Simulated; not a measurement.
# The cost of calculations on GaAlSiAsH

GaAlSiAsH (SMILES [Ga]1[Al]2[As][Si]12.[H]) has 5 atoms, and is taken here as neutral and with spin multiplicity 3, which need not be its ground state. A run at the r²SCAN-D4/def2-SVP level (105 basis functions) took 4.8 s, on 1 thread of an Intel Xeon 6975P-C (Granite Rapids). Every run below took under a minute.

Neighbour distances include: Si–As 2.33 Å, Al–As 2.37 Å, Ga–Si 2.77 Å, Ga–Al 2.68 Å. No bond of normal length joins GaAlSiAs and H, which come within 2.06 Å. Single points, computed with an electronic-structure code. Settings: unrestricted. Each one ran with 1 thread of an Intel Xeon 6975P-C (Granite Rapids).

| Method | Basis | Energy (hartree) | Wall time | Notes |
| --- | --- | --- | --- | --- |
| r²SCAN-D4 | def2-SVP (105 functions) | −4692.45390 | 4.8 s | no search from other starts |
| HF | STO-3G (55 functions) | −4635.34636 | 36 s |  |

No ratio is drawn from the two times, since the runs differ in settings. ⟨S²⟩ of the unrestricted determinant reaches 3.07, against 2.00 for a pure spin state.

The r²SCAN-D4/def2-SVP run was launched with `dft run input.yaml --threads 1 --pin off --max-ram 2610MiB --events-out events.jsonl --progress --plain --runs-dir runs`.

Times are wall-clock times, each measured once on a shared host, where other jobs can slow it. The times of the program are those of a development build of December 2026. Unless noted, its times include a search for a lower state from other starts. The results hold for the settings shown, and need not be converged.
